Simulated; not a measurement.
# How long does r²SCAN take for C5H7NO2?

C5H7NO2 (SMILES C=CC(=O)CC(=N)O) has 15 atoms, and is taken here as neutral and with spin multiplicity 1. A run at the r²SCAN-D4/def2-SVP level (147 basis functions) needed 6.0 s, on 2 threads of an Intel Xeon at 2.5 GHz (Skylake/Cascade Lake). Every run below took under ten seconds.

Neighbour distances include: C–O 1.21 to 1.34 Å, C–N 1.26 Å, C–C 1.33 to 1.52 Å, O–H 0.97 Å. Single points, computed with an electronic-structure code. Hardware for each run: 2 threads of an Intel Xeon at 2.5 GHz (Skylake/Cascade Lake).
- r²SCAN-D4 (def2-SVP, 147 functions; no search from other starts): 6.0 s; energy −399.39644 hartree, HOMO–LUMO gap 3.36 eV
- HF (STO-3G, 47 functions): 1.2 s; energy −392.42415 hartree

No ratio is drawn from the two times, since the runs differ in settings.

The r²SCAN-D4/def2-SVP run was launched with `dft run input.yaml --threads 2 --pin off --max-ram 5220MiB --events-out events.jsonl --progress --plain --runs-dir runs`.

Each time is the wall time of a single run on a host shared with other jobs, which makes it rough. The program was a development build of December 2026, and later builds may differ in speed. Unless noted, its times include a search for a lower state from other starts. The results hold for the settings shown, and need not be converged.
